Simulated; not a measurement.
# How long does HSE06 take for CuGaSe2?

The system is a crystal of composition CuGaSe2. A run at the HSE06 level (4 atoms, 6×6×6 k mesh) finished in 2.7 min, on 2 threads of an Arm Neoverse V1. Every run below took under five minutes.

Cell: 4 atoms, space group R-3m, edges of 6.442 Å, angles of 33.5°, 18.17 Å³ per atom. Single points with forces and stress, run with an electronic-structure code. Settings: no spin polarisation. Each one ran with 2 threads of an Arm Neoverse V1.

| Method | Basis | k mesh | Gap (eV) | Pressure (GPa) | Largest force (eV/Å) | Wall time | Notes |
| --- | --- | --- | --- | --- | --- | --- | --- |
| PBE | PAW, 420 eV | 8×8×8 | none | 2.4 | 0.248 | 8.7 s | also bands on a path |
| r²SCAN | PAW, 500 eV | 8×8×8 | none | 0.0 | 0.003 | 17 s | also bands on a path |
| HSE06 | PAW, 420 eV | 6×6×6 | none | 0.2 | 0.489 | 2.7 min |  |

No ratio to PBE is drawn for r²SCAN or HSE06, since the runs differ in settings.

Starting cell: 4 atoms, space group R-3m, edges of 6.367 Å, angles of 33.7°, 17.71 Å³ per atom. Relaxation of cell and atoms, run with an electronic-structure code. Settings: plane waves to 500 eV with PAW; an 8×8×8 k mesh; no spin polarisation. r²SCAN+rVV10 took 2.1 min on 2 threads of an Intel Xeon at 2.5 GHz (Skylake/Cascade Lake). Result: relaxed volume 17.93 Å³/atom, no gap.

The HSE06 run was launched with `dft run input.yaml --threads 2 --pin off --max-ram 2211MiB --backend cpu --events-out ev --progress --plain --runs-dir out`.

Each time is the wall time of a single run on a host shared with other jobs, which makes it rough. The program was a development build of December 2026, and later builds may differ in speed. Results belong to these settings; their convergence is not shown here.
